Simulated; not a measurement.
# The cost of calculations on C2H3AlP

C2H3AlP has 7 atoms, and is taken here with a charge of −1 and with spin multiplicity 1. A run at the r²SCAN-D4/def2-SVPD level (112 basis functions) needed 3.6 s, on 2 threads of an Intel Xeon at 2.5 GHz (Skylake/Cascade Lake). Every run below took under ten seconds.

Neighbour distances include: Al–P 2.23 Å, C–P 1.77 Å, Al–C 2.32 Å, C–C 1.22 Å. Single points, computed with an electronic-structure code. Hardware for each run: 2 threads of an Intel Xeon at 2.5 GHz (Skylake/Cascade Lake).
- r²SCAN-D4 (def2-SVPD, 112 functions; no search from other starts): 3.6 s; energy −661.42897 hartree, HOMO–LUMO gap 2.31 eV
- HF (STO-3G, 31 functions): 0.44 s; energy −652.19633 hartree

No cost ratio is given, since the runs differ in settings. The highest filled level lies above zero in at least one run, where the extra charge is then held only by the finite basis.

The r²SCAN-D4/def2-SVPD run was launched with `dft run input.yaml --threads 2 --pin off --max-ram 4350MiB --events-out events.jsonl --progress --plain --runs-dir runs`.

Each time is the wall time of a single run on a host shared with other jobs, which makes it rough. The times of the program are those of a development build of December 2026. Unless noted, its times include a search for a lower state from other starts. The results hold for the settings shown, and need not be converged.
